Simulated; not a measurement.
# How long does r²SCAN take for AlPH4S?

AlPH4S (SMILES [AlH3-][S+]=P) has 7 atoms, and is taken here as neutral and with spin multiplicity 1. A run at the r²SCAN-D4/def2-SVP level (74 basis functions) took 3.3 s, on 1 thread of an Intel Xeon at 2.5 GHz (Skylake/Cascade Lake).

Neighbour distances: P–S 1.95 Å, Al–S 2.46 Å, P–H 1.43 Å, Al–H 1.56 to 1.59 Å. Single points, run with an electronic-structure code. Each one ran with 1 thread of an Intel Xeon at 2.5 GHz (Skylake/Cascade Lake).

| Method | Basis | Energy (hartree) | Wall time | Notes |
| --- | --- | --- | --- | --- |
| r²SCAN-D4 | def2-SVP (74 functions) | −983.93774 | 3.3 s | no search from other starts |
| HF | STO-3G (31 functions) | −971.34708 | 0.47 s |  |

No cost ratio is given, since the runs differ in settings.

The r²SCAN-D4/def2-SVP run was launched with `dft run input.yaml --threads 1 --pin off --max-ram 2610MiB --events-out events.jsonl --progress --plain --runs-dir runs`.

Times are wall-clock times, each measured once on a shared host, where other jobs can slow it. The times of the program are those of a development build of December 2026. Unless noted, its times include a search for a lower state from other starts. Results belong to these settings; their convergence is not shown here.
